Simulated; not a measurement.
# How long does B3LYP take for C3H10BNO?

C3H10BNO (SMILES CCB(N)CO) has 16 atoms, and is taken here as neutral and with spin multiplicity 1. A geometry optimisation at the B3LYP-D4/def2-SVP level (134 basis functions) needed 2.0 min, on 2 threads of an AMD EPYC 7R43 (Zen 3). Every run below took under five minutes.

Neighbour distances at the start include: C–O 1.41 Å, C–C 1.51 Å, B–N 1.56 Å, B–C 1.58 to 1.59 Å. Geometry optimisations, computed with an electronic-structure code.

| Method | Basis | Energy (hartree) | Dipole (D) | Wall time | Hardware |
| --- | --- | --- | --- | --- | --- |
| PBE | 6-31G* (110 functions) | −274.82814 | 3.00 | 64 s | 2 threads, Arm Neoverse V1 |
| B3LYP-D4 | def2-SVP (134 functions) | −275.02872 | 2.98 | 2.0 min | 2 threads, AMD EPYC 7R43 (Zen 3) |

No ratio is drawn from the two times, since the runs differ in hardware and settings.

The B3LYP-D4/def2-SVP run was launched with `dft run input.yaml --threads 2 --pin off --max-ram 3072MiB --backend cpu --events-out ev --progress --plain --runs-dir out`.

Each time is the wall time of a single run on a shared host, where other jobs can slow it. The times of the program are those of a development build of December 2026. Unless noted, its times include a search for a lower state from other starts. The results hold for the settings shown, and need not be converged.
